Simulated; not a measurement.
The cost of calculations on C2H6Cl2OSn

C2H6Cl2OSn has 12 atoms, and is taken here as neutral and with spin multiplicity 1. A run at the CCSD(T)/def2-TZVPP level (311 basis functions) finished in 14 s, on one NVIDIA H100 GPU and 2 threads of an AMD EPYC 7R13 (Zen 3). Every run below took under five minutes.

Neighbour distances include: Sn–Cl 2.33 to 2.34 Å, Sn–O 2.28 Å, Sn–C 2.03 Å, C–O 1.43 Å. Single points, run with an electronic-structure code. Settings: core potential.

Method     Basis                       Energy (hartree)  Correlation energy (hartree)  HOMO–LUMO gap (eV)  Wall time  Hardware                                            Notes
LDA        def2-TZVPP (311 functions)  −1285.26602       –                             –                   4.6 s      2 threads, AMD EPYC 7R13 (Zen 3)
PBE-D4     def2-TZVPP (311 functions)  −1289.31119       –                             –                   7.0 s      2 threads, AMD EPYC 7R13 (Zen 3)
B97M-V     def2-TZVPP (311 functions)  −1289.61211       –                             –                   28 s       2 threads, AMD EPYC 7R13 (Zen 3)
r²SCAN-D4  def2-TZVPP (311 functions)  −1289.80666       –                             –                   15 s       2 threads, AMD EPYC 7R13 (Zen 3)
B3LYP-D4   def2-TZVPP (311 functions)  −1289.99335       –                             –                   15 s       2 threads, AMD EPYC 7R13 (Zen 3)
PBE0-D4    def2-TZVPP (311 functions)  −1289.40002       –                             4.30                12 s       2 threads, AMD EPYC 7R13 (Zen 3)
ωB97M-V    def2-TZVPP (311 functions)  −1289.70325       –                             –                   32 s       2 threads, AMD EPYC 7R13 (Zen 3)
B2PLYP     def2-TZVPP (311 functions)  −1289.27400       –                             –                   28 s       2 threads, AMD EPYC 7R13 (Zen 3)                    17 frozen orbitals
MP2        def2-QZVPP (573 functions)  −1288.17927       −1.59629                      –                   14 s       1 × NVIDIA H100 + 2 threads, AMD EPYC 7R13 (Zen 3)  17 frozen orbitals
RPA@PBE    def2-TZVPP (311 functions)  −1288.50282       −2.03797                      –                   26 s       2 threads, AMD EPYC 7R13 (Zen 3)                    17 frozen orbitals
CCSD(T)    def2-TZVPP (311 functions)  −1287.94661       −1.39954                      –                   14 s       1 × NVIDIA H100 + 2 threads, AMD EPYC 7R13 (Zen 3)  17 frozen orbitals

On like hardware and at like settings, PBE0-D4/def2-TZVPP took about 0.44 times as long as B97M-V/def2-TZVPP. A ratio under one can come from fewer iterations or a quieter host. No ratio to B97M-V/def2-TZVPP is drawn for the other higher levels, because of different hardware or settings or possibly different loads on the hosts. A busy host probably lengthened the runs of MP2/def2-QZVPP and CCSD(T)/def2-TZVPP.

Neighbour distances at the start include: Sn–Cl 2.34 to 2.35 Å, Sn–O 2.32 Å, Sn–C 2.05 Å, C–O 1.43 Å. Geometry optimisation, computed with an electronic-structure code. Settings: def2-TZVP (253 functions); core potential. PBE0-D4 took 81 s on one NVIDIA H100 GPU and 2 threads of an AMD EPYC 7R13 (Zen 3). Result: energy −1289.39679 hartree, dipole 2.80 D.

A busy host probably lengthened the run of PBE0-D4.

The CCSD(T)/def2-TZVPP run was launched with:
    dft run in.yaml --threads 2 --pin off --events-out ev --progress --plain --max-ram 32768MiB --backend cuda --devices 0, --max-vram 18GiB

Times are wall-clock times, each measured once on a shared host, where other jobs can slow it. Other jobs may have used the GPU too. The times of the program are those of a development build of December 2026. Unless noted, its times include a search for a lower state from other starts. The results hold for the settings shown, and need not be converged.
